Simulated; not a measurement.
# How long does r²SCAN take for CH6BO?

CH6BO (SMILES O.[BH2-]=C) has 9 atoms, and is taken here with a charge of −1 and with spin multiplicity 1. A run at the r²SCAN-D4/def2-SVPD level (111 basis functions) took 1.4 s, on 2 threads of an Arm Neoverse V1. Every run below took under ten seconds.

Neighbour distances: B–C 1.47 Å, O–H 0.96 to 1.21 Å, C–H 1.09 Å, B–H 1.20 Å. No bond of normal length joins CH4B and H2O, which come within 1.46 Å. Single points, run with an electronic-structure code. Each run used 2 threads of an Arm Neoverse V1.
- r²SCAN-D4 (def2-SVPD, 111 functions; no search from other starts): 1.4 s; energy −141.59538 hartree
- HF (STO-3G, 21 functions): 0.08 s; energy −138.86296 hartree

No cost ratio is given, since the runs differ in settings.

The r²SCAN-D4/def2-SVPD run was launched with `dft run input.yaml --threads 2 --pin off --max-ram 4350MiB --events-out events.jsonl --progress --plain --runs-dir runs`.

Times are wall-clock times, each measured once on a shared host, where other jobs can slow it. The program was a development build of December 2026, and later builds may differ in speed. Unless noted, its times include a search for a lower state from other starts. Results belong to these settings; their convergence is not shown here.
